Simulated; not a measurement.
# How long does r²SCAN take for WCo34?

The system is a supercell of composition WCo34. A run at the r²SCAN level (35 atoms, 2×2×2 k mesh) took 5.7 min, on one NVIDIA H100 GPU and 2 threads of an AMD EPYC 7R13 (Zen 3). Every run below took under ten minutes.

Cell: 35 atoms, edges of 7.477, 7.477 and 8.065 Å, angles of 90°, 90° and 120°, 11.16 Å³ per atom. Single points with forces, run with an electronic-structure code. Settings: a 2×2×2 k mesh; spin-polarised. Each one ran with one NVIDIA H100 GPU and 2 threads of an AMD EPYC 7R13 (Zen 3).
- LDA (plane waves to 420 eV with PAW (an earlier set)): 48 s; no gap, largest force 0.235 eV/Å, net moment 48.44 μB
- PBEsol (plane waves to 420 eV with PAW (an earlier set)): 38 s; no gap, largest force 0.102 eV/Å, net moment 50.09 μB
- r²SCAN (plane waves to 500 eV with PAW (an earlier set)): 5.7 min; no gap, largest force 0.354 eV/Å, net moment 55.73 μB

No ratio to LDA is drawn for r²SCAN, since the runs differ in settings.

Each time is the wall time of a single run on a shared host, where other jobs can slow it. Other jobs may have used the GPU too. The program was a development build of December 2026, and later builds may differ in speed. With spin, its times can include a search for a lower state. The 2×2×2 mesh is coarse, and a denser one would cost more. Some runs may not have reached the lowest state. Results belong to these settings; their convergence is not shown here.
